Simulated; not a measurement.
# GaSiH2OClF2: results and run times by method

GaSiH2OClF2 (SMILES F[SiH2][O][Ga]([F])[Cl]) has 8 atoms, and is taken here as neutral and with spin multiplicity 1. A run at the CCSD(T)/def2-SVP level (120 basis functions) needed 25 s, on 2 threads of an Arm Neoverse V2. Every run below took under a minute.

Neighbour distances include: Ga–Cl 2.11 Å, Ga–F 1.73 Å, Ga–O 1.76 Å, Si–F 1.62 Å. Single points, run with an electronic-structure code. Hardware for each run: 2 threads of an Arm Neoverse V2.

| Method | Basis | Energy (hartree) | Correlation energy (hartree) | Wall time | Notes |
| --- | --- | --- | --- | --- | --- |
| MP2 | def2-TZVPP (253 functions) | −2948.25493 | −1.25423 | 9.3 s | 22 frozen orbitals |
| CCSD(T) | def2-SVP (120 functions) | −2947.15185 | −1.02333 | 25 s | 22 frozen orbitals |

No ratio is drawn from the two times, since the runs differ in settings.

Another geometry was used too. Neighbour distances include: Ga–Cl 2.07 Å, Ga–F 1.75 Å, Ga–O 1.75 Å, Si–F 1.61 Å. Single point, computed with an electronic-structure code. Settings: def2-SVP (120 functions); no search from other starts. r²SCAN-D4 took 2.8 s on 2 threads of an Arm Neoverse V2. Result: energy −2950.00646 hartree, HOMO–LUMO gap 5.79 eV.

The CCSD(T)/def2-SVP run was launched with `dft run input.yaml --threads 2 --pin off --max-ram 4350MiB --events-out events.jsonl --progress --plain --runs-dir runs`.

Times are wall-clock times, each measured once on a host shared with other jobs, which makes it rough. The times of the program are those of a development build of December 2026. Unless noted, its times include a search for a lower state from other starts. Results belong to these settings; their convergence is not shown here.
